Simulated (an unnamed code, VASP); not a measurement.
# The cost of calculations on YRhTe3

The system is a crystal of composition YRhTe3. A relaxation of cell and atoms at the r²SCAN+rVV10 level (5 atoms, 4×4×4 k mesh) took 15 min in VASP, with 1 MPI rank on an Intel Xeon (Emerald Rapids).

Starting cell: 5 atoms, space group Pm-3m, edges of 5.153 Å, angles of 90°, 27.36 Å³ per atom. Relaxation of cell and atoms, run with VASP 6.6.1. Settings: plane waves to 550 eV with PAW (Rh_pv, Te, Y_sv); a 4×4×4 k mesh; no spin polarisation. r²SCAN+rVV10 took 15 min with 1 MPI rank on an Intel Xeon (Emerald Rapids). Result: relaxed volume 28.04 Å³/atom, no gap.

The time of r²SCAN+rVV10 includes a first relaxation with PBE, which took 5.9 min.

Starting cell: 5 atoms, space group Pm-3m, edges of 5.314 Å, angles of 90°, 30.02 Å³ per atom. Relaxation of cell and atoms, computed with the unnamed code. Settings: plane waves to 420 eV with PAW; a 4×4×4 k mesh; no spin polarisation; PBEsol. Result: relaxed volume 27.36 Å³/atom, no gap.

Each step of the r²SCAN+rVV10 run was launched with `mpirun -np 1 vasp_std > vasp.out`.

Times are wall-clock times, each measured once on a host shared with other jobs, which makes it rough. Results belong to these settings; their convergence is not shown here.
